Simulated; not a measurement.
# Nb2Si10O24 at 2 levels of theory: results, times and hardware

The system is a supercell of composition Nb2Si10O24. A run at the r²SCAN level (36 atoms, 1×1×1 shifted k mesh) finished in 21 s, on 4 threads of an AMD EPYC 7R13 (Zen 3). Every run below took under a minute.

Starting cell: 36 atoms, edges of 9.902, 9.902 and 5.443 Å, angles of 90°, 90° and 120°, 12.84 Å³ per atom. Relaxation of the atoms, computed with an electronic-structure code. Further output: populations. Settings: plane waves to 420 eV with PAW; a 1×1×1 shifted k mesh; no spin polarisation; symmetry off. PBEsol took 21 s on one NVIDIA H100 GPU and 4 threads of an AMD EPYC 7R13 (Zen 3). Result: gap 0.09 eV.

Cell: 36 atoms, edges of 9.902, 9.902 and 5.443 Å, angles of 90°, 90° and 120°, 12.84 Å³ per atom. Its atoms' positions may differ from those above. Single point with forces, populations and analysis of states, computed with an electronic-structure code. Settings: plane waves to 500 eV with PAW; a 1×1×1 shifted k mesh; no spin polarisation; symmetry off. r²SCAN took 21 s on 4 threads of an AMD EPYC 7R13 (Zen 3). Result: gap 0.08 eV, largest force 0.495 eV/Å.

The r²SCAN run was launched with `dft run in.yaml --threads 4 --pin off --max-ram 61750MiB --runs-dir r --events-out ev --progress --plain`.

Each time is the wall time of a single run on a host shared with other jobs, which makes it rough. Other jobs may have used the GPU too. The times of the program are those of a development build of December 2026. Gaps lie between the cell's highest filled and lowest empty level on the k mesh. The 1×1×1 mesh is coarse, and a denser one would cost more. Results belong to these settings; their convergence is not shown here.
